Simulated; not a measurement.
# C9H9O: results and run times by method

C9H9O (SMILES [O-]C1CCc2ccccc21) has 19 atoms, and is taken here with a charge of −1 and with spin multiplicity 1. A run at the B3LYP-D4/def2-TZVPPD level (526 basis functions) finished in 7.7 s, on 8 threads of an Intel Xeon Platinum 8488C (Sapphire Rapids).

Neighbour distances: C–O 1.31 Å, C–C 1.38 to 1.57 Å, C–H 1.09 to 1.15 Å. Single points, run with an electronic-structure code. Settings: def2-TZVPPD (526 functions). Hardware for each run: 8 threads of an Intel Xeon Platinum 8488C (Sapphire Rapids).

| Method | Energy (hartree) | Wall time |
| --- | --- | --- |
| LDA | −420.02992 | 3.5 s |
| PBE-D4 | −423.25588 | 4.8 s |
| r²SCAN-D4 | −423.53119 | 7.2 s |
| B3LYP-D4 | −423.80782 | 7.7 s |
| PBE0-D4 | −423.28531 | 7.1 s |
| ωB97M-V | −423.59950 | 16 s |

On like hardware and at like settings, r²SCAN-D4 took about 1.5 times as long as PBE-D4, and ωB97M-V about 3.4 times.

The B3LYP-D4 run was launched with `dft run input.yaml --threads 8 --pin off --max-ram 22528MiB --backend cpu --events-out ev --progress --plain --runs-dir out`.

Each time is the wall time of a single run on a host shared with other jobs, which makes it rough. The program was a development build of December 2026, and later builds may differ in speed. Unless noted, its times include a search for a lower state from other starts. Results belong to these settings; their convergence is not shown here.
